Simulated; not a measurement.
# B2SiHOF: results and run times by method

B2SiHOF has 6 atoms, and is taken here as neutral and with spin multiplicity 1. A run at the r²SCAN-D4/def2-SVP level (79 basis functions) needed 1.1 s, on 1 thread of an Intel Xeon 6975P-C (Granite Rapids). Every run below took under ten seconds.

Neighbour distances include: B–Si 1.88 Å, B–F 1.37 Å, B–O 1.20 Å, B–B 1.64 Å. Single points, run with an electronic-structure code. Each one ran with 1 thread of an Intel Xeon 6975P-C (Granite Rapids).
- r²SCAN-D4 (def2-SVP, 79 functions; no search from other starts): 1.1 s; energy −514.44159 hartree, HOMO–LUMO gap 1.15 eV
- HF (STO-3G, 30 functions): 0.14 s; energy −506.77782 hartree

No cost ratio is given, since the runs differ in settings.

The r²SCAN-D4/def2-SVP run was launched with `dft run input.yaml --threads 1 --pin off --max-ram 2610MiB --events-out events.jsonl --progress --plain --runs-dir runs`.

Each time is the wall time of a single run on a shared host, where other jobs can slow it. The times of the program are those of a development build of December 2026. Unless noted, its times include a search for a lower state from other starts. Results belong to these settings; their convergence is not shown here.
